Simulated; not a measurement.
# BeGe32Si32 at 2 levels of theory: results, times and hardware

The system is a supercell of composition BeGe32Si32 with a charge of +2 per cell. A run at the HSE06 level (65 atoms, 1×1×1 shifted k mesh) took 24 s, on one NVIDIA GB200 GPU and 8 threads of an Arm Neoverse V2. Every run below took under a minute.

Cell: 65 atoms, edges of 11.079 Å, angles of 90°, 20.92 Å³ per atom. Single point with forces, populations and analysis of states, computed with an electronic-structure code. Settings: plane waves to 420 eV with PAW; a 1×1×1 shifted k mesh; no spin polarisation; symmetry off. HSE06 took 24 s on one NVIDIA GB200 GPU and 8 threads of an Arm Neoverse V2. Result: gap 1.24 eV, largest force 0.045 eV/Å.

Starting cell: 65 atoms, edges of 11.079 Å, angles of 90°, 20.92 Å³ per atom. Its atoms' positions may differ from those above. Relaxation of the atoms, run with an electronic-structure code. Further output: populations. Settings: plane waves to 420 eV with PAW; a 1×1×1 shifted k mesh; no spin polarisation; symmetry off. PBEsol took 3.9 s on one NVIDIA GB200 GPU and 8 threads of an Arm Neoverse V2. Result: gap 0.64 eV.

The HSE06 run was launched with `dft run in.yaml --threads 8 --pin off --max-ram 118750MiB --runs-dir r --events-out ev --progress --plain --backend cuda --devices 0, --max-vram 170GiB`.

Times are wall-clock times, each measured once on a shared host, where other jobs can slow it. Other jobs may have used the GPU too. The program was a development build of December 2026, and later builds may differ in speed. Gaps lie between the cell's highest filled and lowest empty level on the k mesh. The results hold for the settings shown, and need not be converged.
